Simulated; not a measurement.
# How long does CCSD(T) take for C6H7BO?

C6H7BO (SMILES Bc1cocc1C=C) has 15 atoms, and is taken here as neutral and with spin multiplicity 1. A run at the CCSD(T)/def2-SVP level (147 basis functions) took 1.8 min, on 2 threads of an Intel Xeon at 2.5 GHz (Skylake/Cascade Lake).

Neighbour distances include: C–O 1.34 to 1.37 Å, C–C 1.34 to 1.46 Å, B–C 1.52 Å, C–H 1.09 Å. Single points, run with an electronic-structure code. Hardware for each run: 2 threads of an Intel Xeon at 2.5 GHz (Skylake/Cascade Lake).
- MP2 (def2-TZVPP, 346 functions; 8 frozen orbitals): 52 s; energy −332.16971 hartree, correlation energy −1.27683 hartree
- CCSD(T) (def2-SVP, 147 functions; 8 frozen orbitals): 1.8 min; energy −331.66800 hartree, correlation energy −1.14468 hartree

No ratio is drawn from the two times, since the runs differ in settings.

Another geometry was used too. Neighbour distances include: C–O 1.33 to 1.35 Å, C–C 1.33 to 1.45 Å, B–C 1.53 Å, C–H 1.07 to 1.08 Å. Single point, run with an electronic-structure code. Settings: def2-SVP (147 functions); no search from other starts. r²SCAN-D4 took 6.3 s on 2 threads of an Intel Xeon at 2.5 GHz (Skylake/Cascade Lake). Result: energy −332.42184 hartree, HOMO–LUMO gap 3.34 eV.

The CCSD(T)/def2-SVP run was launched with `dft run input.yaml --threads 2 --pin off --max-ram 5220MiB --events-out events.jsonl --progress --plain --runs-dir runs`.

Times are wall-clock times, each measured once on a host shared with other jobs, which makes it rough. The program was a development build of December 2026, and later builds may differ in speed. Unless noted, its times include a search for a lower state from other starts. The results hold for the settings shown, and need not be converged.
